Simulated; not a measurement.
# Timings for Ge14NH24: PBE, MP2 and more

Ge14NH24 has 39 atoms, and is taken here as neutral and with spin multiplicity 2. A run at the MP2/def2-SVP level (582 basis functions) finished in 35 s, on one NVIDIA H100 GPU and 4 threads of an AMD EPYC 7R13 (Zen 3), building on an earlier run. Every run below took under a minute.

Neighbour distances: Ge–Ge 2.44 to 2.45 Å, Ge–N 1.89 Å, Ge–H 1.55 to 1.58 Å, N–H 1.03 Å. Single points, computed with an electronic-structure code. Settings: unrestricted; no search from other starts; started from an earlier run. Hardware for each run: one NVIDIA H100 GPU and 4 threads of an AMD EPYC 7R13 (Zen 3).

| Method | Basis | Energy (hartree) | Correlation energy (hartree) | Dipole (D) | Wall time | Notes |
| --- | --- | --- | --- | --- | --- | --- |
| PBE-D4 | def2-TZVP (847 functions) | −29143.02998 | – | 1.40 | 25 s | density fitting; also forces |
| r²SCAN-D4 | def2-TZVP (847 functions) | −29147.35111 | – | – | 24 s | density fitting |
| HF | def2-TZVP (847 functions) | −29123.75098 | – | – | 30 s | density fitting |
| PBE0-D4 | def2-TZVP (847 functions) | −29143.81160 | – | – | 22 s | density fitting |
| MP2 | def2-SVP (582 functions) | −29123.40820 | −3.41739 | – | 35 s | 127 frozen orbitals |

No ratio to PBE-D4/def2-TZVP is drawn for r²SCAN-D4/def2-TZVP, PBE0-D4/def2-TZVP or MP2/def2-SVP, since the runs differ in settings.

The MP2/def2-SVP run was launched with `dft run in.yaml --threads 4 --pin off --events-out ev --progress --plain --max-ram 66560MiB --backend cuda --devices 0, --max-vram 37GiB`.

Times are wall-clock times, each measured once on a host shared with other jobs, which makes it rough. Other jobs may have used the GPU too. The times of the program are those of a development build of December 2026. The results hold for the settings shown, and need not be converged.
